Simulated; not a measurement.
# Timings for C2H8AgBr2N2: PBE, PBE0 and more

C2H8AgBr2N2 has 15 atoms, and is taken here with a charge of −1 and with spin multiplicity 1. A run at the PBE0-D4/def2-TZVP level (308 basis functions) finished in 7.0 s, on 6 threads of an Intel Xeon at 2.7 GHz. Every run below took under ten seconds.

Neighbour distances include: Ag–Br 2.51 Å, Ag–N 2.32 Å, C–N 1.47 Å, C–C 1.53 Å. Single points, run with an electronic-structure code. Settings: def2-TZVP (308 functions); no search from other starts; core potential. Each one ran with 6 threads of an Intel Xeon at 2.7 GHz.
- PBE-D4 (started from an earlier run): 3.5 s; energy −5485.07820 hartree, HOMO–LUMO gap 1.69 eV
- revPBE-D4 (started from an earlier run): 3.4 s; energy −5485.66087 hartree, HOMO–LUMO gap 1.70 eV
- PBE0-D4: 7.0 s; energy −5485.26009 hartree, HOMO–LUMO gap 3.64 eV

No ratio to PBE-D4 is drawn for PBE0-D4, since the runs differ in settings. The highest filled level lies above zero in at least one run, where the extra charge is then held only by the finite basis.

The PBE0-D4 run was launched with `dft run in.yaml --threads 6 --pin off --events-out ev --progress --plain --max-ram 7833MiB`.

Times are wall-clock times, each measured once on a shared host, where other jobs can slow it. The times of the program are those of a development build of December 2026. The results hold for the settings shown, and need not be converged.
